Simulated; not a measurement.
How long does CCSD(T) take for C3H2Br2N2?

C3H2Br2N2 (SMILES Brc1nc[nH]c1Br) has 9 atoms, and is taken here as neutral and with spin multiplicity 1. A run at the CCSD(T)/def2-SVP level (144 basis functions) took 99 s, on 2 threads of an Arm Neoverse V1. Every run below took under five minutes.

Neighbour distances include: C–Br 1.86 to 1.88 Å, C–N 1.33 to 1.38 Å, C–C 1.39 Å, N–H 1.02 Å. Single points, computed with an electronic-structure code. Hardware for each run: 2 threads of an Arm Neoverse V1.

Method   Basis                       Energy (hartree)  Correlation energy (hartree)  Wall time  Notes
MP2      def2-TZVPP (279 functions)  −5369.97719       −1.42651                      21 s       23 frozen orbitals
CCSD(T)  def2-SVP (144 functions)    −5368.89915       −1.23350                      99 s       23 frozen orbitals

No cost ratio is given, since the runs differ in settings.

Another geometry was used too. Neighbour distances include: C–Br 1.86 to 1.87 Å, C–N 1.30 to 1.37 Å, C–C 1.37 Å, N–H 1.01 Å. Single point, run with an electronic-structure code. Settings: def2-SVP (144 functions); no search from other starts. r²SCAN-D4 took 4.5 s on 2 threads of an Arm Neoverse V1. Result: energy −5372.40020 hartree, HOMO–LUMO gap 4.84 eV.

The CCSD(T)/def2-SVP run was launched with:
    dft run input.yaml --threads 2 --pin off --max-ram 5220MiB --events-out events.jsonl --progress --plain --runs-dir runs

Times are wall-clock times, each measured once on a shared host, where other jobs can slow it. The program was a development build of December 2026, and later builds may differ in speed. Unless noted, its times include a search for a lower state from other starts. Results belong to these settings; their convergence is not shown here.
